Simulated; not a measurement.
# Al10As9H26 at 3 levels of theory: results, times and hardware

Al10As9H26 has 45 atoms, and is taken here as neutral and with spin multiplicity 2. A run at the PBE0-D4/def2-TZVP level (958 basis functions) took 34 s, on one NVIDIA H100 GPU and 4 threads of an AMD EPYC 7R13 (Zen 3). Every run below took under a minute.

Neighbour distances: Al–As 2.45 to 2.57 Å, As–H 1.52 to 1.53 Å, Al–H 1.60 to 1.61 Å. Single points, run with an electronic-structure code. Settings: def2-TZVP (958 functions); unrestricted; no search from other starts; density fitting. Each run used one NVIDIA H100 GPU and 4 threads of an AMD EPYC 7R13 (Zen 3).
- PBE-D4 (started from an earlier run): 16 s; energy −22558.99796 hartree
- B97M-V (started from an earlier run): 29 s; energy −22559.08521 hartree
- PBE0-D4: 34 s; energy −22559.84402 hartree

No ratio to PBE-D4 is drawn for B97M-V or PBE0-D4, because of different settings or a start from an earlier run.

The PBE0-D4 run was launched with `dft run in.yaml --threads 4 --pin off --events-out ev --progress --plain --max-ram 46080MiB --backend cuda --devices 0, --max-vram 37GiB`.

Times are wall-clock times, each measured once on a shared host, where other jobs can slow it. Other jobs may have used the GPU too. The program was a development build of December 2026, and later builds may differ in speed. Results belong to these settings; their convergence is not shown here.
